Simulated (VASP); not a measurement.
# What PBE and r²SCAN cost for Al7P8

The system is a supercell of composition Al7P8 with a charge of −2 per cell. A run at the r²SCAN level (15 atoms, 4×4×4 k mesh) needed 12 min in VASP, with 1 MPI rank on an Intel Xeon.

Cell: 15 atoms, edges of 7.709 Å, angles of 60°, 21.60 Å³ per atom. Single point with forces and stress, computed with VASP 6.6.1. Settings: plane waves to 400 eV with PAW (Al, P); a 2×2×2 k mesh; no spin polarisation. PBE took 43 s with 1 MPI rank on an AMD EPYC 7R13 (Zen 3). Result: no gap, largest force 1.111 eV/Å.

The forces show that the atoms are well away from equilibrium. A busy host probably lengthened the run of PBE.

Another structure of this composition: 15 atoms, edges of 7.687 Å, angles of 60°, 21.41 Å³ per atom. Single point with forces, stress, populations and fields on a grid, computed with VASP 6.6.1. Settings: plane waves to 440 eV with PAW (Al, P); a 4×4×4 k mesh; spin-polarised. r²SCAN took 12 min with 1 MPI rank on an Intel Xeon. Result: no gap, largest force 1.123 eV/Å, net moment 1.00 μB.

The forces show that the atoms are well away from equilibrium. The time of r²SCAN includes a first step with PBE, which took 2.8 min.

Each step of the r²SCAN run was launched with `mpirun -np 1 vasp_std > vasp.out`.

Each time is the wall time of a single run on a shared host, where other jobs can slow it. The 2×2×2 mesh is coarse, and a denser one would cost more. The results hold for the settings shown, and need not be converged.
